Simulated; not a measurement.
# The cost of calculations on CH4Cl3F3Si2

CH4Cl3F3Si2 has 13 atoms, and is taken here as neutral and with spin multiplicity 1. A run at the CCSD(T)/def2-TZVPP level (390 basis functions) took 22 s, on one NVIDIA H100 GPU and 2 threads of an AMD EPYC 7R13 (Zen 3). Every run below took under a minute.

Neighbour distances include: Si–Cl 2.03 to 2.04 Å, Si–F 1.58 Å, Si–C 1.83 Å, Si–H 1.47 Å. No bond of normal length joins SiHCl3 and CH3F3Si, which come within 2.89 Å. Single points, run with an electronic-structure code.

| Method | Basis | Energy (hartree) | Correlation energy (hartree) | HOMO–LUMO gap (eV) | Wall time | Hardware | Notes |
| --- | --- | --- | --- | --- | --- | --- | --- |
| BLYP-D4 | def2-TZVPP (390 functions) | −2300.19760 | – | – | 9.5 s | 1 × NVIDIA H100 + 2 threads, AMD EPYC 7R13 (Zen 3) |  |
| PBE-D4 | def2-TZVPP (390 functions) | −2299.03817 | – | – | 7.0 s | 1 × NVIDIA H100 + 2 threads, AMD EPYC 7R13 (Zen 3) |  |
| B97M-V | def2-TZVPP (390 functions) | −2299.62801 | – | – | 7.0 s | 1 × NVIDIA H100 + 2 threads, AMD EPYC 7R13 (Zen 3) |  |
| r²SCAN-D4 | def2-TZVPP (390 functions) | −2299.95607 | – | – | 9.5 s | 1 × NVIDIA H100 + 2 threads, AMD EPYC 7R13 (Zen 3) |  |
| HF | STO-3G (69 functions) | −2269.04008 | – | – | 0.86 s | 2 threads, AMD EPYC 7R13 (Zen 3) |  |
| B3LYP-D4 | def2-TZVPP (390 functions) | −2300.34036 | – | – | 7.0 s | 1 × NVIDIA H100 + 2 threads, AMD EPYC 7R13 (Zen 3) |  |
| PBE0-D4 | def2-TZVPP (390 functions) | −2299.21440 | – | 9.28 | 9.0 s | 1 × NVIDIA H100 + 2 threads, AMD EPYC 7R13 (Zen 3) |  |
| ωB97M-V | def2-TZVPP (390 functions) | −2300.04519 | – | – | 8.0 s | 1 × NVIDIA H100 + 2 threads, AMD EPYC 7R13 (Zen 3) |  |
| B2PLYP | def2-TZVPP (390 functions) | −2299.41737 | – | – | 4.5 s | 1 × NVIDIA H100 + 2 threads, AMD EPYC 7R13 (Zen 3) | 29 frozen orbitals |
| MP2 | def2-QZVPP (698 functions) | −2297.45675 | −1.88751 | – | 13 s | 1 × NVIDIA H100 + 2 threads, AMD EPYC 7R13 (Zen 3) | 29 frozen orbitals |
| RPA@PBE | def2-TZVPP (390 functions) | −2298.10522 | −2.72342 | – | 10 s | 1 × NVIDIA H100 + 2 threads, AMD EPYC 7R13 (Zen 3) | 29 frozen orbitals |
| CCSD(T) | def2-TZVPP (390 functions) | −2297.35207 | −1.85610 | – | 22 s | 1 × NVIDIA H100 + 2 threads, AMD EPYC 7R13 (Zen 3) | 29 frozen orbitals |

No ratio to PBE-D4/def2-TZVPP is drawn for the higher levels, because of different settings or a GPU on a shared host. A busy host probably lengthened the run of PBE-D4/def2-TZVPP.

The CCSD(T)/def2-TZVPP run was launched with `dft run in.yaml --threads 2 --pin off --events-out ev --progress --plain --max-ram 32768MiB --backend cuda --devices 0, --max-vram 18GiB`.

Times are wall-clock times, each measured once on a shared host, where other jobs can slow it. Other jobs may have used the GPU too. The times of the program are those of a development build of December 2026. Unless noted, its times include a search for a lower state from other starts. The results hold for the settings shown, and need not be converged.
